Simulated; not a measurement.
# C3H10ClFSi2: results and run times by method

C3H10ClFSi2 (SMILES CC[SiH2]C(Cl)[SiH2]F) has 17 atoms, and is taken here as neutral and with spin multiplicity 1. A run at the CCSD(T)/def2-SVP level (160 basis functions) finished in 42 s, on 4 threads of an Arm Neoverse V1.

Neighbour distances include: C–Cl 1.84 Å, Si–F 1.64 Å, Si–C 1.88 to 1.91 Å, C–C 1.54 Å. Single points, run with an electronic-structure code. Hardware for each run: 4 threads of an Arm Neoverse V1.
- MP2 (def2-TZVPP, 390 functions; 19 frozen orbitals): 14 s; energy −1257.64496 hartree, correlation energy −1.21355 hartree
- CCSD(T) (def2-SVP, 160 functions; 19 frozen orbitals): 42 s; energy −1256.86326 hartree, correlation energy −1.05791 hartree

No cost ratio is given, since the runs differ in settings.

Another geometry was used too. Neighbour distances include: C–Cl 1.80 Å, Si–F 1.61 Å, Si–C 1.90 to 1.92 Å, C–C 1.52 Å. Single point, computed with an electronic-structure code. Settings: def2-SVP (160 functions); no search from other starts. r²SCAN-D4 took 2.5 s on 4 threads of an Arm Neoverse V1. Result: energy −1258.73791 hartree.

The CCSD(T)/def2-SVP run was launched with `dft run input.yaml --threads 4 --pin off --max-ram 7830MiB --events-out events.jsonl --progress --plain --runs-dir runs`.

Times are wall-clock times, each measured once on a shared host, where other jobs can slow it. The program was a development build of December 2026, and later builds may differ in speed. Unless noted, its times include a search for a lower state from other starts. The results hold for the settings shown, and need not be converged.
